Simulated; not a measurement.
# ZrH: results and run times by method

The system is a periodic cell of composition ZrH. A run at the r²SCAN level (4 atoms, 12×12×8 k mesh) took 25 s, on 1 thread of an Intel Xeon Platinum 8259CL (Cascade Lake). Every run below took under five minutes.

Cell: 4 atoms, edges of 3.230, 3.230 and 5.025 Å, angles of 90°, 90° and 90.2°, 13.10 Å³ per atom. Single points with forces and stress, run with an electronic-structure code. Settings: a 12×12×8 k mesh; no spin polarisation. Each run used 1 thread of an Intel Xeon Platinum 8259CL (Cascade Lake).

| Method | Basis | Gap (eV) | Pressure (GPa) | Wall time | Notes |
| --- | --- | --- | --- | --- | --- |
| PBE | PAW, 420 eV | none | 0.0 | 76 s | also bands on a path, DOS, Bader charges, populations and fields on a grid |
| r²SCAN | PAW, 500 eV | none | −0.1 | 25 s |  |

No cost ratio is given, since the runs differ in settings.

The r²SCAN run was launched with `dft run input.yaml --threads 1 --pin off --max-ram 2560MiB --backend cpu --events-out ev --progress --plain --runs-dir out`.

Times are wall-clock times, each measured once on a shared host, where other jobs can slow it. The program was a development build of December 2026, and later builds may differ in speed. Results belong to these settings; their convergence is not shown here.
